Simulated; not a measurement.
How long does CCSD(T) take for BSiNH5F?

BSiNH5F (SMILES N[SiH2]BF) has 9 atoms, and is taken here as neutral and with spin multiplicity 1. A run at the CCSD(T)/def2-TZVPP level (205 basis functions) needed 75 s, on 2 threads of an Arm Neoverse V1. Every run below took under five minutes.

Neighbour distances include: Si–N 1.72 Å, B–Si 2.03 Å, B–F 1.32 Å, Si–H 1.49 to 1.50 Å. Single points, run with an electronic-structure code. Each run used 2 threads of an Arm Neoverse V1.

Method      Basis                       Energy (hartree)  Correlation energy (hartree)  HOMO–LUMO gap (eV)  Dipole (D)  Wall time  Notes
LDA         def2-TZVPP (205 functions)  −469.51960        –                             3.26                –           1.4 s
BLYP-D4     def2-TZVPP (205 functions)  −472.05061        –                             3.47                –           2.5 s
B97M-V      def2-TZVPP (205 functions)  −471.97521        –                             3.98                –           10 s
r²SCAN-D4   def2-TZVPP (205 functions)  −471.96720        –                             4.02                1.88        5.0 s      also forces
HSE06-D4    def2-TZVPP (205 functions)  −471.75195        –                             5.01                –           3.1 s
PBE0-D4     def2-TZVPP (205 functions)  −471.76792        –                             5.80                –           2.7 s
r²SCANh-D4  def2-TZVPP (205 functions)  −471.95728        –                             4.89                –           5.0 s
B2PLYP      def2-TZVPP (205 functions)  −471.84159        –                             –                   –           5.5 s      8 frozen orbitals
MP2         def2-QZVPP (391 functions)  −471.32525        −0.73982                      –                   –           19 s       8 frozen orbitals
RPA@PBE     def2-TZVPP (205 functions)  −471.65728        −1.13989                      –                   –           5.0 s      8 frozen orbitals
CCSD(T)     def2-TZVPP (205 functions)  −471.31286        −0.74521                      –                   –           75 s       8 frozen orbitals

On like hardware and at like settings, B2PLYP/def2-TZVPP took about 3.9 times as long as LDA/def2-TZVPP, RPA@PBE/def2-TZVPP about 3.5 times and CCSD(T)/def2-TZVPP about 53 times. No ratio to LDA/def2-TZVPP is drawn for r²SCAN-D4/def2-TZVPP or MP2/def2-QZVPP, since the runs differ in settings.

The CCSD(T)/def2-TZVPP run was launched with:
    dft run in.yaml --threads 2 --pin off --events-out ev --progress --plain --max-ram 4352MiB

Each time is the wall time of a single run on a shared host, where other jobs can slow it. The times of the program are those of a development build of December 2026. Unless noted, its times include a search for a lower state from other starts. The results hold for the settings shown, and need not be converged.
